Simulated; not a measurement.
# The cost of calculations on C3HN3O

C3HN3O (SMILES C#Cc1nnon1) has 8 atoms, and is taken here as neutral and with spin multiplicity 1. A run at the r²SCAN-D4/def2-SVP level (103 basis functions) needed 1.5 s, on 2 threads of an Intel Xeon at 2.7 GHz.

Neighbour distances include: N–O 1.33 to 1.36 Å, N–N 1.24 Å, C–N 1.31 to 1.38 Å, C–C 1.20 to 1.40 Å. Single points, computed with an electronic-structure code. Each one ran with 2 threads of an Intel Xeon at 2.7 GHz.

| Method | Basis | Energy (hartree) | Wall time | Notes |
| --- | --- | --- | --- | --- |
| r²SCAN-D4 | def2-SVP (103 functions) | −353.76000 | 1.5 s | no search from other starts |
| HF | STO-3G (36 functions) | −347.69504 | 0.33 s |  |

No cost ratio is given, since the runs differ in settings.

The r²SCAN-D4/def2-SVP run was launched with `dft run input.yaml --threads 2 --pin off --max-ram 4350MiB --events-out events.jsonl --progress --plain --runs-dir runs`.

Each time is the wall time of a single run on a shared host, where other jobs can slow it. The times of the program are those of a development build of December 2026. Unless noted, its times include a search for a lower state from other starts. The results hold for the settings shown, and need not be converged.
